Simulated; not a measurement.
# What PBE and r²SCAN cost for LuRh

The system is a crystal of composition LuRh. A relaxation of cell and atoms at the r²SCAN level (2 atoms, 16×16×16 k mesh) needed 97 s, on 1 thread of an Intel Xeon Platinum 8488C (Sapphire Rapids). Every run below took under five minutes.

Starting cell: 2 atoms, space group Pm-3m, edges of 3.363 Å, angles of 90°, 19.02 Å³ per atom. Relaxations of cell and atoms, run with an electronic-structure code. Settings: a 16×16×16 k mesh; no spin polarisation.

| Method | Basis | Relaxed volume (Å³/atom) | Gap (eV) | Wall time | Hardware |
| --- | --- | --- | --- | --- | --- |
| PBE | PAW, 420 eV | 18.98 | none | 38 s | 1 thread, Arm Neoverse V2 |
| r²SCAN | PAW, 500 eV | 18.51 | none | 97 s | 1 thread, Intel Xeon Platinum 8488C (Sapphire Rapids) |

No cost ratio is given, since the runs differ in hardware and settings.

The r²SCAN run was launched with `dft run input.yaml --threads 1 --pin off --max-ram 2560MiB --backend cpu --events-out ev --progress --plain --runs-dir out`.

Each time is the wall time of a single run on a shared host, where other jobs can slow it. The program was a development build of December 2026, and later builds may differ in speed. Results belong to these settings; their convergence is not shown here.
